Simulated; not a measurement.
AlSiH5S at 8 levels of theory: results, times and hardware

AlSiH5S has 8 atoms, and is taken here with a charge of +1 and with spin multiplicity 2. A run at the RPA@HF/aug-cc-pVTZ level (265 basis functions) took 10 s, on 2 threads of an Arm Neoverse V1. Every run below took under five minutes.

Neighbour distances include: Si–S 2.15 Å, Al–Si 2.46 Å, S–H 1.34 Å, Si–H 1.49 Å. Single points, run with an electronic-structure code. Settings: unrestricted. Each one ran with 2 threads of an Arm Neoverse V1.

Method     Basis                       Energy (hartree)  Correlation energy (hartree)  Wall time  Notes
PBE-D4     def2-TZVPP (196 functions)  −932.34979        –                             14 s
r²SCAN-D4  def2-TZVPP (196 functions)  −932.72395        –                             35 s
B3LYP-D4   def2-TZVPP (196 functions)  −932.88110        –                             23 s
PBE0-D4    def2-TZVPP (196 functions)  −932.42776        –                             24 s
ωB97M-V    def2-TZVPP (196 functions)  −932.71859        –                             81 s
B2PLYP     def2-TZVPP (196 functions)  −932.42695        –                             23 s       15 frozen orbitals
MP2        def2-TZVPP (196 functions)  −931.35829        −0.34283                      9.0 s      15 frozen orbitals
MP2        def2-QZVPP (360 functions)  −931.41362        −0.37049                      58 s       15 frozen orbitals

No ratio to PBE-D4/def2-TZVPP is drawn for the higher levels, because of different settings or searches for a lower state.

Another geometry was used too. Neighbour distances include: Si–S 2.15 Å, Al–Si 2.50 Å, S–H 1.40 Å, Si–H 1.39 to 1.46 Å. The geometry need not be a minimum. Single point, run with an electronic-structure code. Settings: aug-cc-pVTZ (265 functions); unrestricted; no search from other starts. RPA@HF (15 frozen orbitals) took 10 s on 2 threads of an Arm Neoverse V1. Result: energy −931.50582 hartree, correlation energy −0.49031 hartree.

The RPA@HF/aug-cc-pVTZ run was launched with:
    dft run in.yaml --threads 2 --pin off --events-out ev --progress --plain --max-ram 4352MiB

Each time is the wall time of a single run on a shared host, where other jobs can slow it. The program was a development build of December 2026, and later builds may differ in speed. Unless noted, its times include a search for a lower state from other starts. Results belong to these settings; their convergence is not shown here.
